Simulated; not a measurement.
# How long does CCSD(T) take for C2H6F2OSi?

C2H6F2OSi (SMILES C[SiH2]C(O)(F)F) has 12 atoms, and is taken here as neutral and with spin multiplicity 1. A run at the CCSD(T)/def2-TZVPP level (281 basis functions) needed 3.2 min, on 4 threads of an Intel Xeon at 2.6 GHz. Every run below took under five minutes.

Neighbour distances include: Si–C 1.86 to 1.93 Å, C–F 1.37 Å, C–O 1.35 Å, Si–H 1.48 Å. Single points, run with an electronic-structure code. Each one ran with 4 threads of an Intel Xeon at 2.6 GHz.

| Method | Basis | Energy (hartree) | Correlation energy (hartree) | HOMO–LUMO gap (eV) | Dipole (D) | Wall time | Notes |
| --- | --- | --- | --- | --- | --- | --- | --- |
| PBE-D4 | def2-TZVPP (281 functions) | −643.88870 | – | 7.29 | 1.42 | 2.6 s | also forces |
| r²SCAN-D4 | def2-TZVPP (281 functions) | −644.21702 | – | 8.14 | 1.47 | 4.2 s | also forces |
| B3LYP-D4 | def2-TZVPP (281 functions) | −644.44466 | – | 9.16 | 1.47 | 4.3 s | also forces |
| PBE0-D4 | def2-TZVPP (281 functions) | −643.92540 | – | 9.63 | – | 3.0 s |  |
| ωB97X-V | def2-TZVPP (281 functions) | −644.24825 | – | 13.96 | – | 7.0 s |  |
| B2PLYP | def2-TZVPP (281 functions) | −644.05675 | – | – | – | 5.5 s | 10 frozen orbitals |
| MP2 | def2-QZVPP (535 functions) | −643.40533 | −1.29871 | – | – | 21 s | 10 frozen orbitals |
| CCSD(T) | def2-TZVPP (281 functions) | −643.36092 | −1.27884 | – | – | 3.2 min | 10 frozen orbitals |

On like hardware and at like settings, r²SCAN-D4/def2-TZVPP took about 1.6 times as long as PBE-D4/def2-TZVPP, and B3LYP-D4/def2-TZVPP about 1.6 times. No ratio to PBE-D4/def2-TZVPP is drawn for the other higher levels, since the runs differ in settings.

The CCSD(T)/def2-TZVPP run was launched with `dft run in.yaml --threads 4 --pin off --events-out ev --progress --plain --max-ram 10444MiB`.

Times are wall-clock times, each measured once on a host shared with other jobs, which makes it rough. The program was a development build of December 2026, and later builds may differ in speed. Unless noted, its times include a search for a lower state from other starts. Results belong to these settings; their convergence is not shown here.
